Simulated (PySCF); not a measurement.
# Timings for C10H12O: ωB97X and PBE0

C10H12O (SMILES CCCc1ccc(C=O)cc1) has 23 atoms, and is taken here as neutral and with spin multiplicity 1. An NMR calculation at the PBE0/pcSseg-1 level (247 basis functions) finished in 90 s in PySCF, on 1 thread of an Arm Neoverse N1.

Neighbour distances: C–O 1.21 Å, C–C 1.39 to 1.53 Å, C–H 1.09 to 1.12 Å. NMR calculation, run with PySCF 2.14.0 (with in-house routines). Settings: pcSseg-1 (247 functions); density fitting; continuum solvent, dichloromethane. PBE0 took 90 s on 1 thread of an Arm Neoverse N1. Result: mean C shielding 72.5 ppm, mean H shielding 26.89 ppm, HOMO–LUMO gap 5.59 eV.

Neighbour distances: C–O 1.21 Å, C–C 1.39 to 1.53 Å, C–H 1.09 to 1.12 Å. Single point, run with PySCF 2.14.0 (with in-house routines). Settings: ma-def2-SVP (258 functions); density fitting. ωB97X-D3(BJ) took 34 s on 1 thread of an Arm Neoverse V1. Result: energy −463.41291 hartree, HOMO–LUMO gap 9.76 eV, dipole 4.07 D.

Times are wall-clock times, each measured once on a shared host, where other jobs can slow it. The results hold for the settings shown, and need not be converged.
